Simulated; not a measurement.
# Timings for C5H4BFO: HF and r²SCAN

C5H4BFO (SMILES O=CC1=CC=C(F)B1) has 12 atoms, and is taken here as neutral and with spin multiplicity 1. A run at the r²SCAN-D4/def2-SVP level (132 basis functions) finished in 1.6 s, on 2 threads of an Intel Xeon 6975P-C (Granite Rapids). Every run below took under ten seconds.

Neighbour distances include: C–F 1.34 Å, C–O 1.21 Å, C–C 1.34 to 1.47 Å, B–C 1.57 to 1.59 Å. Single points, run with an electronic-structure code. Each run used 2 threads of an Intel Xeon 6975P-C (Granite Rapids).
- r²SCAN-D4 (def2-SVP, 132 functions; no search from other starts): 1.6 s; energy −392.26785 hartree, HOMO–LUMO gap 1.15 eV
- HF (STO-3G, 44 functions): 0.24 s; energy −385.50386 hartree

No ratio is drawn from the two times, since the runs differ in settings.

The r²SCAN-D4/def2-SVP run was launched with `dft run input.yaml --threads 2 --pin off --max-ram 5220MiB --events-out events.jsonl --progress --plain --runs-dir runs`.

Times are wall-clock times, each measured once on a host shared with other jobs, which makes it rough. The program was a development build of December 2026, and later builds may differ in speed. Unless noted, its times include a search for a lower state from other starts. Results belong to these settings; their convergence is not shown here.
